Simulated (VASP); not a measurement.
# HoCo3B2: results and run times by method

The system is a crystal of composition HoCo3B2. A run at the r²SCAN level (6 atoms, 4×4×6 shifted k mesh) took 23 min in VASP, with 1 MPI rank on an Intel Xeon.

Cell: 6 atoms, space group P6/mmm, edges of 4.994, 4.994 and 3.009 Å, angles of 90°, 90° and 120°, 10.83 Å³ per atom. Single point with forces, stress and fields on a grid, computed with VASP 6.6.1. Settings: plane waves to 800 eV with PAW (B, Co, Ho); a 4×4×6 shifted k mesh; no spin polarisation. r²SCAN took 23 min with 1 MPI rank on an Intel Xeon. Result: no gap, pressure −5.6 GPa.

The time of r²SCAN includes a first step with PBE, which took 15 min.

Another cell: 12 atoms, space group P6/mmm, edges of 5.040, 8.730 and 3.053 Å, angles of 90°, 11.20 Å³ per atom. Single point with forces, stress and populations, run with VASP 6.6.1. Settings: plane waves to 600 eV with PAW (B, Co, Ho); a 4×2×6 shifted k mesh; spin-polarised; symmetry off. PBE+U (U = 1.66 eV on Co, 3.86 eV on Ho) took 33 min with 4 MPI ranks on an Intel Xeon Platinum 8488C (Sapphire Rapids). Result: no gap, pressure −6.8 GPa, largest force 0.046 eV/Å, net moment 0.02 μB.

Each step of the r²SCAN run was launched with `mpirun -np 1 vasp_std > vasp.out`.

Times are wall-clock times, each measured once on a shared host, where other jobs can slow it. Some runs may not have reached the lowest state. The results hold for the settings shown, and need not be converged.
